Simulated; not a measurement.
C4H9ClO at 3 levels of theory: results, times and hardware

C4H9ClO (SMILES CC(O)CCCl) has 15 atoms, and is taken here as neutral and with spin multiplicity 1. A run at the CCSD(T)/def2-SVP level (133 basis functions) needed 16 s, on 4 threads of an Arm Neoverse V1. Every run below took under a minute.

Neighbour distances include: C–Cl 1.82 Å, C–O 1.42 Å, C–C 1.52 to 1.53 Å, O–H 0.97 Å. Single points, computed with an electronic-structure code. Hardware for each run: 4 threads of an Arm Neoverse V1.

Method   Basis                       Energy (hartree)  Correlation energy (hartree)  Wall time  Notes
MP2      def2-TZVPP (323 functions)  −692.31004        −1.12952                      6.6 s      10 frozen orbitals
CCSD(T)  def2-SVP (133 functions)    −691.74618        −0.98844                      16 s       10 frozen orbitals

No ratio is drawn from the two times, since the runs differ in settings.

Another geometry was used too. Neighbour distances include: C–Cl 1.79 Å, C–O 1.42 Å, C–C 1.52 to 1.53 Å, O–H 0.96 Å. Single point, computed with an electronic-structure code. Settings: def2-SVP (133 functions); no search from other starts. r²SCAN-D4 took 1.6 s on 4 threads of an Arm Neoverse V1. Result: energy −692.78527 hartree.

The CCSD(T)/def2-SVP run was launched with:
    dft run input.yaml --threads 4 --pin off --max-ram 7830MiB --events-out events.jsonl --progress --plain --runs-dir runs

Each time is the wall time of a single run on a host shared with other jobs, which makes it rough. The times of the program are those of a development build of December 2026. Unless noted, its times include a search for a lower state from other starts. Results belong to these settings; their convergence is not shown here.
